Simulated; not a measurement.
# Timings for Zr3P3: PBE, CCSD(T) and more

Zr3P3 has 6 atoms, and is taken here as neutral and with spin multiplicity 2. A run at the CCSD(T)/def2-SVP level (147 basis functions) finished in 5.1 min, on 4 threads of an Arm Neoverse V2, building on an earlier run. Every run below took under ten minutes.

Neighbour distances: Zr–Zr 2.67 to 2.99 Å, Zr–P 2.48 to 2.83 Å, P–P 2.28 Å. Single points, computed with an electronic-structure code. Settings: unrestricted; no search from other starts; core potential; started from an earlier run. Hardware for each run: 4 threads of an Arm Neoverse V2.
- PBE-D4 (def2-TZVP, 231 functions; also forces): 16 s; energy −1164.89868 hartree, dipole 5.34 D
- r²SCAN-D4 (def2-TZVP, 231 functions): 45 s; energy −1165.27248 hartree
- B3LYP-D4 (def2-TZVP, 231 functions): 48 s; energy −1165.35962 hartree
- PBE0-D4 (def2-TZVP, 231 functions): 55 s; energy −1164.86577 hartree
- r²SCANh-D4 (def2-TZVP, 231 functions): 1.7 min; energy −1165.21215 hartree
- CCSD(T) (def2-SVP, 147 functions; 15 frozen orbitals): 5.1 min; energy −1162.56826 hartree, correlation energy −1.20965 hartree

No ratio to PBE-D4/def2-TZVP is drawn for the higher levels, since the runs differ in settings. ⟨S²⟩ of the unrestricted determinant reaches 2.68, against 0.75 for a pure spin state. The T1 diagnostic reaches 0.086, so coupled cluster is less dependable here than usual.

The CCSD(T)/def2-SVP run was launched with `dft run in.yaml --threads 4 --pin off --events-out ev --progress --plain --max-ram 4787MiB`.

Each time is the wall time of a single run on a shared host, where other jobs can slow it. The program was a development build of December 2026, and later builds may differ in speed. Results belong to these settings; their convergence is not shown here.
